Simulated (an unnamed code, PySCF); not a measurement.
# Timings for C6H5OPS: r²SCAN, CCSD(T) and more

C6H5OPS (SMILES C#Cc1pcsc1OC) has 14 atoms, and is taken here as neutral and with spin multiplicity 1. A run at the CCSD(T)/def2-SVP level (159 basis functions) needed 43 s in the unnamed code, on 4 threads of an Arm Neoverse V2.

Neighbour distances include: C–S 1.72 to 1.75 Å, C–P 1.71 to 1.80 Å, C–O 1.34 to 1.42 Å, C–C 1.21 to 1.42 Å. Single points, computed with the unnamed code. Each one ran with 4 threads of an Arm Neoverse V2.
- MP2 (def2-TZVPP, 371 functions; 17 frozen orbitals): 13 s; energy −1044.77302 hartree, correlation energy −1.49783 hartree
- CCSD(T) (def2-SVP, 159 functions; 17 frozen orbitals): 43 s; energy −1043.98276 hartree, correlation energy −1.31510 hartree

No ratio is drawn from the two times, since the runs differ in settings.

Another geometry was used too. Neighbour distances include: C–S 1.72 to 1.74 Å, C–P 1.70 to 1.78 Å, C–O 1.34 to 1.41 Å, C–C 1.20 to 1.41 Å. NMR calculation with field gradients, computed with PySCF 2.14.0 (with in-house routines). Settings: pcSseg-1 (192 functions); density fitting; PBE0. Result: mean C shielding 71.1 ppm, mean H shielding 27.05 ppm, HOMO–LUMO gap 5.06 eV.

Another geometry was used too. Neighbour distances include: C–S 1.72 to 1.73 Å, C–P 1.70 to 1.78 Å, C–O 1.34 to 1.41 Å, C–C 1.20 to 1.41 Å. Single point, computed with the unnamed code. Settings: def2-SVP (159 functions); no search from other starts. r²SCAN-D4 took 2.1 s on 4 threads of an Arm Neoverse V2. Result: energy −1045.63627 hartree.

The CCSD(T)/def2-SVP run was launched with `dft run input.yaml --threads 4 --pin off --max-ram 7830MiB --events-out events.jsonl --progress --plain --runs-dir runs`.

Each time is the wall time of a single run on a shared host, where other jobs can slow it. The times of the unnamed code are those of a development build of December 2026. Unless noted, its times include a search for a lower state from other starts. The results hold for the settings shown, and need not be converged.
